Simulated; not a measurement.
# How long does r²SCAN take for C5H7ClF2?

C5H7ClF2 (SMILES CC(Cl)C(=CF)CF) has 15 atoms, and is taken here as neutral and with spin multiplicity 1. A run at the r²SCAN-D4/def2-SVP level (151 basis functions) took 2.2 s, on 4 threads of an Arm Neoverse V1. Every run below took under ten seconds.

Neighbour distances: C–Cl 1.81 Å, C–F 1.34 to 1.38 Å, C–C 1.33 to 1.52 Å, C–H 1.08 to 1.09 Å. Single points, run with an electronic-structure code. Hardware for each run: 4 threads of an Arm Neoverse V1.

| Method | Basis | Energy (hartree) | Wall time | Notes |
| --- | --- | --- | --- | --- |
| r²SCAN-D4 | def2-SVP (151 functions) | −853.92882 | 2.2 s | no search from other starts |
| HF | STO-3G (51 functions) | −841.72572 | 0.22 s |  |

No ratio is drawn from the two times, since the runs differ in settings.

The r²SCAN-D4/def2-SVP run was launched with `dft run input.yaml --threads 4 --pin off --max-ram 7830MiB --events-out events.jsonl --progress --plain --runs-dir runs`.

Each time is the wall time of a single run on a host shared with other jobs, which makes it rough. The program was a development build of December 2026, and later builds may differ in speed. Unless noted, its times include a search for a lower state from other starts. The results hold for the settings shown, and need not be converged.
